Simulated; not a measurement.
# How long does r²SCAN take for C4H13BN2?

C4H13BN2 (SMILES CNBNC(C)C) has 20 atoms, and is taken here as neutral and with spin multiplicity 1. A run at the r²SCAN-D4/def2-SVP level (163 basis functions) needed 2.5 s, on 4 threads of an Arm Neoverse V1. Every run below took under ten seconds.

Neighbour distances include: C–N 1.44 Å, C–C 1.53 Å, B–N 1.40 to 1.41 Å, N–H 1.01 Å. Single points, run with an electronic-structure code. Each run used 4 threads of an Arm Neoverse V1.

| Method | Basis | Energy (hartree) | Wall time | Notes |
| --- | --- | --- | --- | --- |
| r²SCAN-D4 | def2-SVP (163 functions) | −294.28199 | 2.5 s | no search from other starts |
| HF | STO-3G (48 functions) | −289.15066 | 0.20 s |  |

No cost ratio is given, since the runs differ in settings.

The r²SCAN-D4/def2-SVP run was launched with `dft run input.yaml --threads 4 --pin off --max-ram 7830MiB --events-out events.jsonl --progress --plain --runs-dir runs`.

Times are wall-clock times, each measured once on a host shared with other jobs, which makes it rough. The program was a development build of December 2026, and later builds may differ in speed. Unless noted, its times include a search for a lower state from other starts. Results belong to these settings; their convergence is not shown here.
